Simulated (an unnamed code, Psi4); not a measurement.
# Timings for BNH2Cl: B2PLYP and more

BNH2Cl (SMILES [NH]BCl) has 5 atoms, and is taken here as neutral and with spin multiplicity 2. A run at the B2PLYP/def2-TZVP level (111 basis functions) took 24 s in Psi4, on 1 thread of an Intel Xeon 6975P-C (Granite Rapids).

Neighbour distances: B–Cl 1.80 Å, B–N 1.32 Å, N–H 1.00 Å, B–H 1.16 Å. Single points, computed with Psi4 1.11. Settings: unrestricted. Each one ran with 1 thread of an Intel Xeon 6975P-C (Granite Rapids).
- TPSS (6-31G*, 50 functions; also forces): 22 s; energy −541.00614 hartree, dipole 1.82 D
- HF (STO-3G, 21 functions): 2.1 s; energy −533.86659 hartree, dipole 2.86 D
- PBE0 (pcseg-2, 122 functions): 25 s; energy −540.79362 hartree, dipole 1.71 D
- B2PLYP (def2-TZVP, 111 functions; 7 frozen orbitals; density fitting for correlation): 24 s; energy −540.83463 hartree

No ratio to TPSS/6-31G* is drawn for PBE0/pcseg-2 or B2PLYP/def2-TZVP, since the runs differ in settings. A busy host probably lengthened the run of HF/STO-3G.

Neighbour distances at the start: B–Cl 1.82 Å, B–N 1.47 Å, N–H 1.03 Å, B–H 1.17 Å. Geometry optimisation, run with the unnamed code. Settings: 6-31G (35 functions); unrestricted; PBE. Result: energy −540.64539 hartree, dipole 2.81 D.

The B2PLYP/def2-TZVP run was launched with `python job.py`.

Times are wall-clock times, each measured once on a host shared with other jobs, which makes it rough. Results belong to these settings; their convergence is not shown here.
